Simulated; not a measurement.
# What PBE and CCSD(T) cost for AlH3

AlH3 has 4 atoms, and is taken here as neutral and with spin multiplicity 1. A run at the CCSD(T)/def2-QZVPP level (160 basis functions) needed 8.0 s, on 1 thread of an Arm Neoverse V1. Every run below took under ten seconds.

Neighbour distances: Al–H 1.56 Å. No bond of normal length joins AlH2 and H, which come within 2.04 Å. Single points, computed with an electronic-structure code.

| Method | Basis | Energy (hartree) | Correlation energy (hartree) | HOMO–LUMO gap (eV) | Dipole (D) | Wall time | Hardware | Notes |
| --- | --- | --- | --- | --- | --- | --- | --- | --- |
| PBE | aug-cc-pVDZ (54 functions) | −243.98973 | – | 2.72 | – | 0.39 s | 1 thread, Intel Xeon 6975P-C (Granite Rapids) |  |
| revPBE | aug-cc-pVDZ (54 functions) | −244.08802 | – | – | – | 0.48 s | 1 thread, Intel Xeon 6975P-C (Granite Rapids) |  |
| B97M-V | aug-cc-pVDZ (54 functions) | −244.08650 | – | – | – | 1.5 s | 1 thread, Intel Xeon 6975P-C (Granite Rapids) |  |
| r²SCAN | aug-cc-pVDZ (54 functions) | −244.10415 | – | – | – | 0.63 s | 1 thread, Intel Xeon 6975P-C (Granite Rapids) |  |
| HF | aug-cc-pVDZ (54 functions) | −243.57404 | – | 9.41 | 3.63 | 0.27 s | 1 thread, Intel Xeon 6975P-C (Granite Rapids) | also forces |
| B3LYP | aug-cc-pVDZ (54 functions) | −244.16666 | – | – | – | 0.47 s | 1 thread, Intel Xeon 6975P-C (Granite Rapids) |  |
| PBE0 | aug-cc-pVDZ (54 functions) | −244.01655 | – | 4.55 | – | 0.39 s | 1 thread, Intel Xeon 6975P-C (Granite Rapids) |  |
| ωB97M-V | aug-cc-pVDZ (54 functions) | −244.10533 | – | 8.08 | – | 1.4 s | 1 thread, Intel Xeon 6975P-C (Granite Rapids) |  |
| B2PLYP | aug-cc-pVDZ (54 functions) | −244.01094 | – | – | – | 0.66 s | 1 thread, Intel Xeon 6975P-C (Granite Rapids) | 5 frozen orbitals |
| MP2 | aug-cc-pVDZ (54 functions) | −243.65711 | −0.08303 | – | – | 0.09 s | 1 thread, Intel Xeon 6975P-C (Granite Rapids) | 5 frozen orbitals; density fitting |
| RPA@PBE | aug-cc-pVDZ (54 functions) | −243.76367 | −0.20205 | – | – | 0.58 s | 1 thread, Intel Xeon 6975P-C (Granite Rapids) | 5 frozen orbitals |
| CCSD(T) | aug-cc-pVDZ (54 functions) | −243.68678 | −0.11274 | – | – | 0.42 s | 1 thread, Intel Xeon 6975P-C (Granite Rapids) | 5 frozen orbitals |
| CCSD(T) | def2-QZVPP (160 functions) | −243.71750 | −0.12865 | – | – | 8.0 s | 1 thread, Arm Neoverse V1 | 5 frozen orbitals |
| BCCD(T) | aug-cc-pVDZ (54 functions) | −243.68678 | −0.11275 | – | – | 0.51 s | 1 thread, Intel Xeon 6975P-C (Granite Rapids) | 5 frozen orbitals |
| CCSDT(Q) | aug-cc-pVDZ (54 functions) | −243.68742 | −0.11338 | – | – | 3.4 s | 1 thread, Intel Xeon 6975P-C (Granite Rapids) | 5 frozen orbitals |

At the same numerical settings on the same kind of machine, ωB97M-V/aug-cc-pVDZ took about as long as B97M-V/aug-cc-pVDZ, and CCSDT(Q)/aug-cc-pVDZ about 2.3 times as long. No ratio to B97M-V/aug-cc-pVDZ is drawn for the other higher levels, because of different hardware or settings or a very short run. CCSDT(Q)/aug-cc-pVDZ lies 0.64 millihartree below CCSD(T)/aug-cc-pVDZ.

The CCSD(T)/def2-QZVPP run was launched with `dft run in.yaml --threads 1 --pin off --events-out ev --progress --plain --max-ram 2393MiB`.

Times are wall-clock times, each measured once on a host shared with other jobs, which makes it rough. The program was a development build of December 2026, and later builds may differ in speed. Unless noted, its times include a search for a lower state from other starts. Results belong to these settings; their convergence is not shown here.
